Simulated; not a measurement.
# What PBE and B2PLYP cost for CH3Br3NTa

CH3Br3NTa has 9 atoms, and is taken here with a charge of +1 and with spin multiplicity 2. A run at the B2PLYP/def2-TZVP level (264 basis functions) took 2.0 min, on 4 threads of an Arm Neoverse V2, building on an earlier run. Every run below took under five minutes.

Neighbour distances: Ta–Br 2.46 Å, Ta–N 1.76 Å, C–N 1.42 Å, C–H 1.10 Å. Single points, computed with an electronic-structure code. Settings: def2-TZVP (264 functions); unrestricted; no search from other starts; core potential. Each run used 4 threads of an Arm Neoverse V2.

| Method | Energy (hartree) | Wall time | Notes |
| --- | --- | --- | --- |
| PBE-D4 | −7872.87627 | 18 s | started from an earlier run |
| PBE0-D4 | −7873.08445 | 55 s |  |
| B2PLYP | −7872.73557 | 2.0 min | 29 frozen orbitals; started from an earlier run |

No ratio to PBE-D4 is drawn for PBE0-D4 or B2PLYP, because of different settings or a start from an earlier run.

The B2PLYP run was launched with `dft run in.yaml --threads 4 --pin off --events-out ev --progress --plain --max-ram 4787MiB`.

Each time is the wall time of a single run on a shared host, where other jobs can slow it. The program was a development build of December 2026, and later builds may differ in speed. The results hold for the settings shown, and need not be converged.
